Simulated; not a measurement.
# What PBE and r²SCAN cost for LiPt3O4

The system is a crystal of composition LiPt3O4. A relaxation of cell and atoms at the r²SCAN level (16 atoms, 6×6×6 k mesh) took 2.6 min, on 1 thread of an Arm Neoverse V2. Every run below took under five minutes.

Starting cell: 16 atoms, space group Pm-3n, edges of 5.716 Å, angles of 90°, 11.68 Å³ per atom. Relaxations of cell and atoms, run with an electronic-structure code. Settings: a 6×6×6 k mesh; no spin polarisation.
- PBE (plane waves to 420 eV with PAW): 85 s on 1 thread of an Arm Neoverse V1; relaxed volume 11.70 Å³/atom, no gap
- r²SCAN (plane waves to 500 eV with PAW): 2.6 min on 1 thread of an Arm Neoverse V2; relaxed volume 11.40 Å³/atom, no gap

No ratio is drawn from the two times, since the runs differ in hardware and settings.

The r²SCAN run was launched with `dft run input.yaml --threads 1 --pin off --max-ram 2560MiB --backend cpu --events-out ev --progress --plain --runs-dir out`.

Each time is the wall time of a single run on a host shared with other jobs, which makes it rough. The program was a development build of December 2026, and later builds may differ in speed. The results hold for the settings shown, and need not be converged.
